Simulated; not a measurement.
# CH4Al2S at 6 levels of theory: results, times and hardware

CH4Al2S (SMILES [AlH2][Al]1[CH2][S]1) has 8 atoms, and is taken here as neutral and with spin multiplicity 1. A run at the CCSD(T)/def2-TZVPP level (213 basis functions) took 55 s, on 2 threads of an Arm Neoverse V1. Every run below took under a minute.

Neighbour distances include: Al–S 2.14 Å, Al–Al 2.56 Å, C–S 1.87 Å, Al–C 1.94 Å. Single points, run with an electronic-structure code. Settings: def2-TZVPP (213 functions). Hardware for each run: 2 threads of an Arm Neoverse V1.
- PBE-D4: 2.8 s; energy −923.09493 hartree
- r²SCAN-D4: 5.5 s; energy −923.48267 hartree
- B3LYP-D4: 3.6 s; energy −923.66312 hartree
- PBE0-D4: 3.9 s; energy −923.17676 hartree, HOMO–LUMO gap 3.95 eV
- ωB97M-V: 12 s; energy −923.50489 hartree
- CCSD(T) (16 frozen orbitals): 55 s; energy −922.14920 hartree, correlation energy −0.56150 hartree

At the same numerical settings on the same kind of machine, r²SCAN-D4 took about 2.0 times as long as PBE-D4, ωB97M-V about 4.4 times and CCSD(T) about 20 times.

The CCSD(T) run was launched with `dft run in.yaml --threads 2 --pin off --events-out ev --progress --plain --max-ram 4352MiB`.

Each time is the wall time of a single run on a host shared with other jobs, which makes it rough. The program was a development build of December 2026, and later builds may differ in speed. Unless noted, its times include a search for a lower state from other starts. Results belong to these settings; their convergence is not shown here.
